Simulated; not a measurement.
# C6H11BF4N2: results and run times by method

C6H11BF4N2 (SMILES CCn1cc[n+](C)c1.F[B-](F)(F)F) has 24 atoms, and is taken here as neutral and with spin multiplicity 3, which need not be its ground state. A run at the PBE0-D4/def2-SVP level (237 basis functions) took 36 s, on 4 threads of an Arm Neoverse V1. Every run below took under a minute.

Neighbour distances: B–F 1.37 to 1.45 Å, C–N 1.34 to 1.47 Å, C–C 1.38 to 1.52 Å, C–H 1.09 to 1.11 Å. No bond of normal length joins C6H11N2 and BF4, which come within 1.90 Å. Single points, run with an electronic-structure code. Settings: def2-SVP (237 functions); unrestricted; no search from other starts. Each one ran with 4 threads of an Arm Neoverse V1.

| Method | Energy (hartree) | Wall time | Notes |
| --- | --- | --- | --- |
| PBE-D4 | −767.62899 | 30 s | started from an earlier run |
| PBE0-D4 | −767.66892 | 36 s |  |

No cost ratio is given, since the runs differ in settings.

The PBE0-D4 run was launched with `dft run in.yaml --threads 4 --pin off --events-out ev --progress --plain --max-ram 6963MiB`.

Each time is the wall time of a single run on a shared host, where other jobs can slow it. The times of the program are those of a development build of December 2026. Results belong to these settings; their convergence is not shown here.
